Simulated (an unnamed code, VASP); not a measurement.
# Timings for Zr2AgAs3: PBEsol and r²SCAN

The system is a crystal of composition Zr2AgAs3. A relaxation of cell and atoms at the r²SCAN+rVV10 level (6 atoms, 8×8×4 k mesh) finished in 6.3 min in the unnamed code, on 2 threads of an AMD EPYC 7R13 (Zen 3).

Starting cell: 6 atoms, space group Cm, edges of 5.052, 5.052 and 7.141 Å, angles of 104.4°, 104.4° and 41.1°, 19.27 Å³ per atom. Relaxation of cell and atoms, run with the unnamed code. Further output: fields on a grid. Settings: plane waves to 500 eV with PAW; an 8×8×4 k mesh; no spin polarisation. r²SCAN+rVV10 took 6.3 min on 2 threads of an AMD EPYC 7R13 (Zen 3). Result: relaxed volume 19.81 Å³/atom, no gap.

The cell is the same as at the start above. Single point with forces and stress, computed with VASP 6.6.1. Settings: plane waves to 500 eV with PAW (Ag, As, Zr_sv); a 6×6×4 k mesh; no spin polarisation; PBEsol. Result: no gap, pressure 0.3 GPa, largest force 0.015 eV/Å.

The r²SCAN+rVV10 run was launched with `dft run input.yaml --threads 2 --pin off --max-ram 29491MiB --backend cpu --events-out ev --progress --plain --runs-dir out`.

Times are wall-clock times, each measured once on a host shared with other jobs, which makes it rough. The unnamed code was a development build of December 2026, and later builds may differ in speed. The results hold for the settings shown, and need not be converged.
